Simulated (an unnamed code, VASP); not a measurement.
# What r²SCAN cost for HBr

The system is a crystal of composition HBr. A run at the r²SCAN level (2 atoms, 10×10×10 k mesh) took 15 s in the unnamed code, on 1 thread of an Arm Neoverse V2.

Cell: 16 atoms, space group Fmmm, edges of 8.281, 8.223 and 7.916 Å, angles of 61.7°, 61° and 57.3°, 23.74 Å³ per atom. Single point with forces, stress and field gradients, run with VASP 6.6.1. Settings: plane waves to 520 eV with PAW (Br, H); a 4×4×4 k mesh; no spin polarisation; PBE. Result: no gap, pressure −7.1 GPa.

Another cell: 2 atoms, space group Fmmm, edges of 4.140, 4.112 and 3.958 Å, angles of 61.7°, 61° and 57.3°, 23.74 Å³ per atom. Single point with forces, stress, populations, fields on a grid and field gradients, computed with the unnamed code. Settings: plane waves to 500 eV with PAW; a 10×10×10 k mesh; no spin polarisation. r²SCAN took 15 s on 1 thread of an Arm Neoverse V2. Result: no gap, pressure −8.0 GPa.

The r²SCAN run was launched with `dft run input.yaml --threads 1 --pin off --max-ram 3072MiB --backend cpu --events-out ev --progress --plain --runs-dir out`.

Each time is the wall time of a single run on a host shared with other jobs, which makes it rough. The times of the unnamed code are those of a development build of December 2026. Results belong to these settings; their convergence is not shown here.
